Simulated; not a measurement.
# C34H24F6 at 3 levels of theory: results, times and hardware

C34H24F6 (SMILES FC(F)(F)C=Cc1ccc(C=Cc2ccc(C=Cc3ccc(C=Cc4ccc(C(F)(F)F)cc4)cc3)cc2)cc1) has 64 atoms, and is taken here as neutral and with spin multiplicity 1. A run at the PBE0-D4/def2-SVP level (680 basis functions) finished in 6.5 s, on one NVIDIA H100 GPU and 2 threads of an AMD EPYC 7R13 (Zen 3), building on an earlier run. Every run below took under ten seconds.

Neighbour distances: C–F 1.35 to 1.36 Å, C–C 1.35 to 1.51 Å, C–H 1.10 Å. Single points, computed with an electronic-structure code. Settings: def2-SVP (680 functions); no search from other starts; density fitting; started from an earlier run. Hardware for each run: one NVIDIA H100 GPU and 2 threads of an AMD EPYC 7R13 (Zen 3).

| Method | Energy (hartree) | HOMO–LUMO gap (eV) | Dipole (D) | Wall time | Notes |
| --- | --- | --- | --- | --- | --- |
| PBE-D4 | −1905.60995 | 1.73 | – | 6.0 s |  |
| r²SCAN-D4 | −1906.75106 | 1.87 | 0.56 | 9.5 s | also forces |
| PBE0-D4 | −1905.70879 | 3.05 | – | 6.5 s |  |

No ratio to PBE-D4 is drawn for r²SCAN-D4 or PBE0-D4, because of different settings or a start from an earlier run.

The PBE0-D4 run was launched with `dft run in.yaml --threads 2 --pin off --events-out ev --progress --plain --max-ram 32768MiB --backend cuda --devices 0, --max-vram 18GiB`.

Times are wall-clock times, each measured once on a host shared with other jobs, which makes it rough. Other jobs may have used the GPU too. The times of the program are those of a development build of December 2026. The results hold for the settings shown, and need not be converged.
